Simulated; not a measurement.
C2H2OSn at 2 levels of theory: results, times and hardware

C2H2OSn has 6 atoms, and is taken here with a charge of +1 and with spin multiplicity 2. A run at the r²SCAN-D4/def2-SVP level (78 basis functions) finished in 6.0 s, on 1 thread of an Arm Neoverse V1. Every run below took under ten seconds.

Neighbour distances include: Sn–O 2.26 Å, Sn–C 2.38 to 2.65 Å, C–O 1.29 Å, C–C 1.38 Å. Single points, computed with an electronic-structure code. Settings: unrestricted. Each run used 1 thread of an Arm Neoverse V1.

Method     Basis                    Energy (hartree)  Wall time  Notes
r²SCAN-D4  def2-SVP (78 functions)  −366.48153        6.0 s      no search from other starts; core potential
HF         STO-3G (44 functions)    −6112.88287       5.7 s

No cost ratio is given, since the runs differ in settings. ⟨S²⟩ of the unrestricted determinant reaches 1.19, against 0.75 for a pure spin state.

The r²SCAN-D4/def2-SVP run was launched with:
    dft run input.yaml --threads 1 --pin off --max-ram 2610MiB --events-out events.jsonl --progress --plain --runs-dir runs

Each time is the wall time of a single run on a host shared with other jobs, which makes it rough. The times of the program are those of a development build of December 2026. Unless noted, its times include a search for a lower state from other starts. Results belong to these settings; their convergence is not shown here.
